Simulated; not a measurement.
# Timings for NaPH6: PBE, HSE06 and more

The system is a crystal of composition NaPH6. A run at the HSE06 level (8 atoms, 4×4×4 k mesh) finished in 33 s, on 4 threads of an Intel Xeon at 2.7 GHz. Every run below took under a minute.

Cell: 8 atoms, space group Fm-3m, edges of 5.244 Å, angles of 60°, 12.75 Å³ per atom. Single points with forces, stress and bands on a path, run with an electronic-structure code. Settings: no spin polarisation. Each run used 4 threads of an Intel Xeon at 2.7 GHz.

| Method | Basis | k mesh | Gap (eV) | Pressure (GPa) | Largest force (eV/Å) | Wall time | Notes |
| --- | --- | --- | --- | --- | --- | --- | --- |
| PBE | PAW, 420 eV | 6×6×6 | 1.10 | 1.3 | 0.162 | 1.8 s |  |
| r²SCAN | PAW, 500 eV | 6×6×6 | 1.49 | 0.0 | 0.003 | 2.8 s |  |
| HSE06 | PAW, 420 eV | 4×4×4 | 2.15 | 0.1 | 0.054 | 33 s |  |
| PBE0 | PAW, 420 eV | 4×4×4 | 2.89 | 0.0 | 0.057 | 32 s | also fields on a grid |

No ratio to PBE is drawn for r²SCAN, HSE06 or PBE0, since the runs differ in settings.

Starting cell: 8 atoms, space group Fm-3m, edges of 5.318 Å, angles of 60°, 13.30 Å³ per atom. Relaxation of cell and atoms, run with an electronic-structure code. Settings: plane waves to 500 eV with PAW; a 6×6×6 k mesh; no spin polarisation. r²SCAN took 9.1 s on 4 threads of an Intel Xeon at 2.7 GHz. Result: relaxed volume 12.75 Å³/atom, gap 1.49 eV.

The HSE06 run was launched with `dft run input.yaml --threads 4 --pin off --max-ram 5529MiB --backend cpu --events-out ev --progress --plain --runs-dir out`.

Times are wall-clock times, each measured once on a host shared with other jobs, which makes it rough. The times of the program are those of a development build of December 2026. Gaps are read on the k mesh, which can miss the band edges. The results hold for the settings shown, and need not be converged.
